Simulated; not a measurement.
# Be4TeS3: results and run times by method

The system is a crystal of composition Be4TeS3. A run at the HSE06 level (8 atoms, 4×4×4 k mesh) finished in 2.0 min, on 4 threads of an Arm Neoverse V2. Every run below took under five minutes.

Cell: 8 atoms, space group Amm2, edges of 3.596, 6.217 and 6.217 Å, angles of 70.7°, 90° and 90°, 16.39 Å³ per atom. Single points with forces, stress and bands on a path, computed with an electronic-structure code. Settings: no spin polarisation. Hardware for each run: 4 threads of an Arm Neoverse V2.

| Method | Basis | k mesh | Gap (eV) | Pressure (GPa) | Largest force (eV/Å) | Wall time |
| --- | --- | --- | --- | --- | --- | --- |
| PBE | PAW, 420 eV | 8×4×4 | 1.39 | 0.3 | 0.039 | 9.4 s |
| r²SCAN | PAW, 500 eV | 8×4×4 | 1.73 | 0.0 | 0.005 | 12 s |
| HSE06 | PAW, 420 eV | 4×4×4 | 2.14 | −0.9 | 0.035 | 2.0 min |
| PBE0 | PAW, 420 eV | 4×4×4 | 2.83 | −0.9 | 0.036 | 1.9 min |

No ratio to PBE is drawn for r²SCAN, HSE06 or PBE0, since the runs differ in settings.

Starting cell: 8 atoms, space group Amm2, edges of 3.598, 6.226 and 6.226 Å, angles of 70.6°, 90° and 90°, 16.45 Å³ per atom. Relaxation of cell and atoms, run with an electronic-structure code. Settings: plane waves to 500 eV with PAW; a 6×4×4 k mesh; no spin polarisation. r²SCAN took 23 s on 4 threads of an Arm Neoverse V2. Result: relaxed volume 16.39 Å³/atom, gap 1.73 eV.

The HSE06 run was launched with `dft run input.yaml --threads 4 --pin off --max-ram 5529MiB --backend cpu --events-out ev --progress --plain --runs-dir out`.

Times are wall-clock times, each measured once on a host shared with other jobs, which makes it rough. The program was a development build of December 2026, and later builds may differ in speed. Gaps are read on the k mesh, which can miss the band edges. The results hold for the settings shown, and need not be converged.
